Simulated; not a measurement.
# BGeH4OF2: results and run times by method

BGeH4OF2 (SMILES FB[OH+][GeH2][F]) has 9 atoms, and is taken here with a charge of +1 and with spin multiplicity 1. A run at the CCSD(T)/def2-SVP level (108 basis functions) needed 21 s, on 2 threads of an Intel Xeon Platinum 8259CL (Cascade Lake). Every run below took under a minute.

Neighbour distances include: Ge–F 1.71 Å, Ge–O 2.00 Å, B–F 1.30 Å, B–O 1.42 Å. Single points, run with an electronic-structure code. Each one ran with 2 threads of an Intel Xeon Platinum 8259CL (Cascade Lake).

| Method | Basis | Energy (hartree) | Correlation energy (hartree) | HOMO–LUMO gap (eV) | Wall time | Notes |
| --- | --- | --- | --- | --- | --- | --- |
| PBE0 | def2-TZVPD (247 functions) | −2378.58691 | – | 9.35 | 12 s | also forces |
| MP2 | def2-TZVPP (228 functions) | −2377.22457 | −1.07419 | – | 11 s | 13 frozen orbitals |
| CCSD(T) | def2-SVP (108 functions) | −2376.40357 | −0.89766 | – | 21 s | 13 frozen orbitals |

No ratio to PBE0/def2-TZVPD is drawn for MP2/def2-TZVPP or CCSD(T)/def2-SVP, since the runs differ in settings.

Another geometry was used too. Neighbour distances include: Ge–F 1.71 Å, Ge–O 2.16 Å, B–F 1.32 Å, B–O 1.36 Å. Single point, computed with an electronic-structure code. Settings: def2-SVP (108 functions); no search from other starts. r²SCAN-D4 took 2.0 s on 2 threads of an Intel Xeon Platinum 8259CL (Cascade Lake). Result: energy −2378.37437 hartree, HOMO–LUMO gap 7.12 eV.

The CCSD(T)/def2-SVP run was launched with `dft run input.yaml --threads 2 --pin off --max-ram 4350MiB --events-out events.jsonl --progress --plain --runs-dir runs`.

Times are wall-clock times, each measured once on a shared host, where other jobs can slow it. The program was a development build of December 2026, and later builds may differ in speed. Unless noted, its times include a search for a lower state from other starts. The results hold for the settings shown, and need not be converged.
